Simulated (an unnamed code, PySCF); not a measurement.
C4H9FO2S at 4 levels of theory: results, times and hardware

C4H9FO2S (SMILES CCS(=O)(=O)CCF) has 17 atoms, and is taken here as neutral and with spin multiplicity 1. A run at the CCSD(T)/def2-SVP level (161 basis functions) finished in 87 s in the unnamed code, on 4 threads of an Arm Neoverse V1.

Neighbour distances include: S–O 1.47 Å, C–S 1.82 to 1.83 Å, C–F 1.39 Å, C–C 1.51 to 1.52 Å. Single points, computed with the unnamed code. Hardware for each run: 4 threads of an Arm Neoverse V1.

Method   Basis                       Energy (hartree)  Correlation energy (hartree)  Wall time  Notes
MP2      def2-TZVPP (385 functions)  −805.16001        −1.60980                      18 s       12 frozen orbitals
CCSD(T)  def2-SVP (161 functions)    −804.24028        −1.36798                      87 s       12 frozen orbitals

No cost ratio is given, since the runs differ in settings.

Another geometry was used too. Neighbour distances include: S–O 1.44 Å, C–S 1.82 to 1.83 Å, C–F 1.37 Å, C–C 1.51 Å. TDDFT calculation with polarisability, computed with PySCF 2.14.0 (with in-house routines). Settings: def2-SVPD (248 functions); density fitting; PBE0 (6 singlets and 2 triplets). Result: lowest singlet excitation 7.46 eV, HOMO–LUMO gap 8.64 eV.

Another geometry was used too. Neighbour distances include: S–O 1.44 Å, C–S 1.82 to 1.84 Å, C–F 1.38 Å, C–C 1.51 Å. Single point, run with the unnamed code. Settings: def2-SVP (161 functions); no search from other starts. r²SCAN-D4 took 2.9 s on 4 threads of an Arm Neoverse V1. Result: energy −805.59072 hartree.

The CCSD(T)/def2-SVP run was launched with:
    dft run input.yaml --threads 4 --pin off --max-ram 7830MiB --events-out events.jsonl --progress --plain --runs-dir runs

Each time is the wall time of a single run on a shared host, where other jobs can slow it. The times of the unnamed code are those of a development build of December 2026. Unless noted, its times include a search for a lower state from other starts. Results belong to these settings; their convergence is not shown here.
